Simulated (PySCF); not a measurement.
# The cost of calculations on ZnN3H9

ZnN3H9 has 13 atoms, and is taken here with a charge of +2 and with spin multiplicity 1. An NMR calculation at the PBE0/pcSseg-1 level (141 basis functions) finished in 25 s in PySCF, on 1 thread of an Arm Neoverse N1. Every run below took under a minute.

Neighbour distances: Zn–N 2.01 to 2.02 Å, N–H 1.03 Å. NMR calculation with field gradients, run with PySCF 2.14.0 (with in-house routines). Settings: pcSseg-1 (141 functions); density fitting. PBE0 took 25 s on 1 thread of an Arm Neoverse N1. Result: mean H shielding 28.10 ppm, HOMO–LUMO gap 10.01 eV.

Neighbour distances: Zn–N 2.01 to 2.02 Å, N–H 1.03 Å. TDDFT calculation with polarisability, run with PySCF 2.14.0 (with in-house routines). Settings: def2-SVPD (166 functions); density fitting. CAM-B3LYP (6 singlets and 2 triplets) took 22 s on 1 thread of an Arm Neoverse V2. Result: lowest singlet excitation 9.05 eV, HOMO–LUMO gap 12.35 eV.

Times are wall-clock times, each measured once on a host shared with other jobs, which makes it rough. Results belong to these settings; their convergence is not shown here.
